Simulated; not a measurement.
C2H9GaGeO at 2 levels of theory: results, times and hardware

C2H9GaGeO has 14 atoms, and is taken here with a charge of −1 and with spin multiplicity 2. A run at the r²SCAN50/cc-pVTZ-DK level (302 basis functions) needed 26 s, on 4 threads of an Arm Neoverse V2. Every run below took under a minute.

Neighbour distances include: Ge–O 1.80 Å, Ga–O 2.22 Å, Ge–C 1.94 Å, Ga–C 1.97 Å. Single points, computed with an electronic-structure code. Settings: unrestricted. Hardware for each run: 4 threads of an Arm Neoverse V2.

Method      Basis                       Energy (hartree)  Wall time  Notes
PBE-D3(BJ)  def2-SVPD (211 functions)   −4157.25380       12 s       also forces
r²SCAN50    cc-pVTZ-DK (302 functions)  −4199.32249       26 s       scalar-relativistic

No ratio is drawn from the two times, since the runs differ in settings.

The r²SCAN50/cc-pVTZ-DK run was launched with:
    dft run in.yaml --threads 4 --pin off --events-out ev --progress --plain --max-ram 10444MiB

Each time is the wall time of a single run on a shared host, where other jobs can slow it. The times of the program are those of a development build of December 2026. Unless noted, its times include a search for a lower state from other starts. The results hold for the settings shown, and need not be converged.
